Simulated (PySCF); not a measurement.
# How long does HSE06 take for KN2H3?

KN2H3 has 6 atoms, and is taken here as neutral and with spin multiplicity 1. A run at the HSE06/ma-def2-TZVP level (125 basis functions) finished in 8.7 s in PySCF, on 1 thread of an Arm Neoverse N1. Every run below took under a minute.

Neighbour distances: K–N 2.43 Å, N–N 1.43 Å, N–H 1.02 Å. Single points, run with PySCF 2.14.0 (with in-house routines). Settings: ma-def2-TZVP (125 functions); density fitting. Each run used 1 thread of an Arm Neoverse N1.

| Method | Energy (hartree) | HOMO–LUMO gap (eV) | Dipole (D) | Wall time |
| --- | --- | --- | --- | --- |
| OPBE | −711.16696 | 0.50 | 8.40 | 8.0 s |
| PBE-D3(BJ) | −710.87463 | 0.69 | 8.35 | 7.1 s |
| TPSS-D3(BJ) | −711.25575 | 0.78 | 8.66 | 13 s |
| HF | −709.76644 | 6.18 | 9.97 | 1.1 s |
| CAM-B3LYP-D3(BJ) | −711.19507 | 4.03 | 9.46 | 4.3 s |
| HSE06 | −710.94807 | 1.60 | 9.22 | 8.7 s |
| PBE0-D3(BJ) | −710.92047 | 2.26 | 9.26 | 3.7 s |

At the same numerical settings on the same kind of machine, PBE0-D3(BJ) took about 0.53 times as long as PBE-D3(BJ). A ratio under one can come from fewer iterations or a quieter host. No ratio to PBE-D3(BJ) is drawn for TPSS-D3(BJ), since the runs differ in settings.

Each time is the wall time of a single run on a host shared with other jobs, which makes it rough. The results hold for the settings shown, and need not be converged.
